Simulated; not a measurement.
# What LDA and CCSD(T) cost for C3H10N2

C3H10N2 (SMILES CC(C)(N)N) has 15 atoms, and is taken here as neutral and with spin multiplicity 1. A run at the CCSD(T)/def2-TZVPP level (295 basis functions) took 7.5 min, on 4 threads of an Intel Xeon Platinum 8488C (Sapphire Rapids). Every run below took under ten minutes.

Neighbour distances: C–N 1.46 Å, C–C 1.53 Å, N–H 1.01 Å, C–H 1.09 Å. Single points, computed with an electronic-structure code. Hardware for each run: 4 threads of an Intel Xeon Platinum 8488C (Sapphire Rapids).

| Method | Basis | Energy (hartree) | Correlation energy (hartree) | HOMO–LUMO gap (eV) | Dipole (D) | Wall time | Notes |
| --- | --- | --- | --- | --- | --- | --- | --- |
| LDA | def2-TZVPP (295 functions) | −227.90185 | – | 5.26 | – | 1.6 s |  |
| revPBE-D4 | def2-TZVPP (295 functions) | −229.89900 | – | 5.38 | – | 2.6 s |  |
| B97M-V | def2-TZVPP (295 functions) | −229.92390 | – | 5.96 | – | 7.0 s |  |
| r²SCAN-D4 | def2-TZVPP (295 functions) | −229.80339 | – | 6.34 | 1.24 | 4.4 s | also forces |
| HSE06-D4 | def2-TZVPP (295 functions) | −229.65828 | – | 6.82 | – | 3.1 s |  |
| LC-ωPBE | def2-TZVPP (295 functions) | −229.80612 | – | 12.46 | – | 2.4 s |  |
| PBE0-D4 | def2-TZVPP (295 functions) | −229.67250 | – | 7.60 | – | 3.4 s |  |
| PBE-QIDH | def2-TZVPP (295 functions) | −229.63649 | – | – | – | 5.5 s | 5 frozen orbitals |
| MP2 | def2-QZVPP (585 functions) | −229.45643 | −1.02938 | – | – | 29 s | 5 frozen orbitals |
| RPA@PBE | def2-TZVPP (295 functions) | −229.94895 | −1.58088 | – | – | 6.5 s | 5 frozen orbitals |
| CCSD(T) | def2-TZVPP (295 functions) | −229.46656 | −1.05079 | – | – | 7.5 min | 5 frozen orbitals |

With matching settings and hardware, PBE-QIDH/def2-TZVPP took about 3.3 times as long as LDA/def2-TZVPP, RPA@PBE/def2-TZVPP about 3.9 times and CCSD(T)/def2-TZVPP about 270 times. No ratio to LDA/def2-TZVPP is drawn for r²SCAN-D4/def2-TZVPP or MP2/def2-QZVPP, since the runs differ in settings.

The CCSD(T)/def2-TZVPP run was launched with `dft run in.yaml --threads 4 --pin off --events-out ev --progress --plain --max-ram 10444MiB`.

Times are wall-clock times, each measured once on a host shared with other jobs, which makes it rough. The program was a development build of December 2026, and later builds may differ in speed. Unless noted, its times include a search for a lower state from other starts. Results belong to these settings; their convergence is not shown here.
